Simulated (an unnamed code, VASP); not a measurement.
HO4I at 2 levels of theory: results, times and hardware

The system is a crystal of composition HO4I. A relaxation of cell and atoms at the r²SCAN+rVV10 level (6 atoms, 4×8×6 k mesh) took 2.7 h in VASP, with 1 MPI rank on an Intel Xeon.

Starting cell: 6 atoms, space group P2/m, edges of 5.324, 3.208 and 4.559 Å, angles of 90°, 100.4° and 90°, 12.77 Å³ per atom. Relaxation of cell and atoms, run with VASP 6.6.1. Settings: plane waves to 660 eV with PAW (H, I, O); a 4×8×6 k mesh; no spin polarisation. r²SCAN+rVV10 took 2.7 h with 1 MPI rank on an Intel Xeon. Result: relaxed volume 11.20 Å³/atom, gap 1.31 eV.

The time of r²SCAN+rVV10 includes a first relaxation with PBE, which took 18 min.

Starting cell: 6 atoms, space group P2/m, edges of 4.963, 3.102 and 5.417 Å, angles of 90°, 90.2° and 90°, 13.90 Å³ per atom. Relaxation of cell and atoms, computed with the unnamed code. Further output: fields on a grid. Settings: plane waves to 420 eV with PAW; a 4×6×4 k mesh; no spin polarisation; PBEsol. Result: relaxed volume 12.77 Å³/atom, gap 1.03 eV.

Each step of the r²SCAN+rVV10 run was launched with:
    mpirun -np 1 vasp_std > vasp.out

Each time is the wall time of a single run on a shared host, where other jobs can slow it. The unnamed code was a development build of December 2026. Gaps are read on the k mesh, which can miss the band edges. Results belong to these settings; their convergence is not shown here.
